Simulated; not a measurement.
# C6H12O: results and run times by method

C6H12O has 19 atoms, and is taken here with a charge of −1 and with spin multiplicity 2. A run at the B97/x2c-TZVPPall level (385 basis functions) took 13 s, on one NVIDIA H100 GPU and 2 threads of an AMD EPYC 7R13 (Zen 3). Every run below took under a minute.

Neighbour distances: C–O 1.43 Å, C–C 1.51 to 1.55 Å, O–H 0.96 Å, C–H 1.09 to 1.10 Å. Single points, computed with an electronic-structure code. Settings: unrestricted. Hardware for each run: one NVIDIA H100 GPU and 2 threads of an AMD EPYC 7R13 (Zen 3).

| Method | Basis | Energy (hartree) | Wall time | Notes |
| --- | --- | --- | --- | --- |
| B97 | x2c-TZVPPall (385 functions) | −311.16575 | 13 s | also forces |
| ωB97X-V | def2-TZVP (289 functions) | −311.03014 | 14 s |  |

No cost ratio is given, since the runs differ in settings. A busy host probably lengthened the run of ωB97X-V/def2-TZVP.

The B97/x2c-TZVPPall run was launched with `dft run in.yaml --threads 2 --pin off --events-out ev --progress --plain --max-ram 32768MiB --backend cuda --devices 0, --max-vram 18GiB`.

Each time is the wall time of a single run on a shared host, where other jobs can slow it. Other jobs may have used the GPU too. The times of the program are those of a development build of December 2026. Unless noted, its times include a search for a lower state from other starts. Results belong to these settings; their convergence is not shown here.
